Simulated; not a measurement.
# What PBE and r²SCAN cost for Mg3ZnTe4

The system is a crystal of composition Mg3ZnTe4. A run at the r²SCAN level (8 atoms, 6×6×2 k mesh) needed 42 s, on 4 threads of an Arm Neoverse V2, building on an earlier run. Every run below took under a minute.

Cell: 8 atoms, space group P-4m2, edges of 4.533, 4.533 and 12.924 Å, angles of 90°, 33.20 Å³ per atom. Single points, computed with an electronic-structure code. Settings: no spin polarisation. Each run used 4 threads of an Arm Neoverse V2.

| Method | Basis | k mesh | Gap (eV) | Pressure (GPa) | Wall time | Notes |
| --- | --- | --- | --- | --- | --- | --- |
| PBE | PAW, 420 eV | 4×4×2 | 1.82 | 0.1 | 3.9 s | also forces and stress |
| r²SCAN | PAW, 500 eV | 6×6×2 | 2.37 | – | 42 s | started from an earlier run; also analysis of states |

No ratio is drawn from the two times, since the runs differ in settings.

The r²SCAN run was launched with `dft run input.yaml --threads 4 --pin off --max-ram 8192MiB --backend cpu --events-out ev --progress --plain --runs-dir out`.

Each time is the wall time of a single run on a host shared with other jobs, which makes it rough. The times of the program are those of a development build of December 2026. Gaps are read on the k mesh, which can miss the band edges. The results hold for the settings shown, and need not be converged.
